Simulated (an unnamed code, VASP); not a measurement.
# Timings for Cs3KSe2: r²SCAN

The system is a crystal of composition Cs3KSe2. A relaxation of cell and atoms at the r²SCAN+rVV10 level (6 atoms, 6×6×4 k mesh) needed 2.0 h in VASP, with 1 MPI rank on an AMD EPYC (Zen 5).

Starting cell: 6 atoms, space group P-3m1, edges of 5.855, 5.855 and 7.746 Å, angles of 90°, 90° and 120°, 38.33 Å³ per atom. Relaxation of cell and atoms, computed with VASP 6.6.1. Settings: plane waves to 550 eV with PAW (Cs_sv, K_sv, Se); a 6×6×4 k mesh; no spin polarisation. r²SCAN+rVV10 took 2.0 h with 1 MPI rank on an AMD EPYC (Zen 5). Result: relaxed volume 38.95 Å³/atom, gap 2.25 eV.

The time of r²SCAN+rVV10 includes a first relaxation with PBE, which took 24 min.

Starting cell: 6 atoms, space group P-3m1, edges of 5.659, 5.659 and 9.215 Å, angles of 90°, 90° and 120°, 42.60 Å³ per atom. Relaxation of cell and atoms, run with the unnamed code. Settings: plane waves to 420 eV with PAW; a 6×6×2 k mesh; no spin polarisation; PBEsol. Result: relaxed volume 38.33 Å³/atom, gap 1.70 eV.

Each step of the r²SCAN+rVV10 run was launched with `mpirun -np 1 vasp_std > vasp.out`.

Each time is the wall time of a single run on a host shared with other jobs, which makes it rough. Gaps are read on the k mesh, which can miss the band edges. Results belong to these settings; their convergence is not shown here.
